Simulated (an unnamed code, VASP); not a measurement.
# CaB2C2: PBEsol and r²SCAN

The system is a crystal of composition CaB2C2. A relaxation of cell and atoms at the r²SCAN+rVV10 level (5 atoms, 12×12×12 k mesh) finished in 31 s in the unnamed code, on 2 threads of an Intel Xeon Platinum 8488C (Sapphire Rapids).

Starting cell: 5 atoms, space group I4/mmm, edges of 5.549 Å, angles of 150°, 150° and 42.9°, 8.52 Å³ per atom. Relaxation of cell and atoms, run with the unnamed code. Settings: plane waves to 500 eV with PAW; a 12×12×12 k mesh; no spin polarisation. r²SCAN+rVV10 took 31 s on 2 threads of an Intel Xeon Platinum 8488C (Sapphire Rapids). Result: relaxed volume 8.59 Å³/atom, gap 0.22 eV.

The cell is the same as at the start above. Single point with forces, stress and fields on a grid, run with VASP 6.6.1. Settings: plane waves to 600 eV with PAW (B, C, Ca_sv); a 10×10×10 k mesh; no spin polarisation; PBEsol. Result: no gap, pressure 0.6 GPa.

The r²SCAN+rVV10 run was launched with `dft run input.yaml --threads 2 --pin off --max-ram 2211MiB --backend cpu --events-out ev --progress --plain --runs-dir out`.

Each time is the wall time of a single run on a shared host, where other jobs can slow it. The times of the unnamed code are those of a development build of December 2026. Gaps are read on the k mesh, which can miss the band edges. The results hold for the settings shown, and need not be converged.
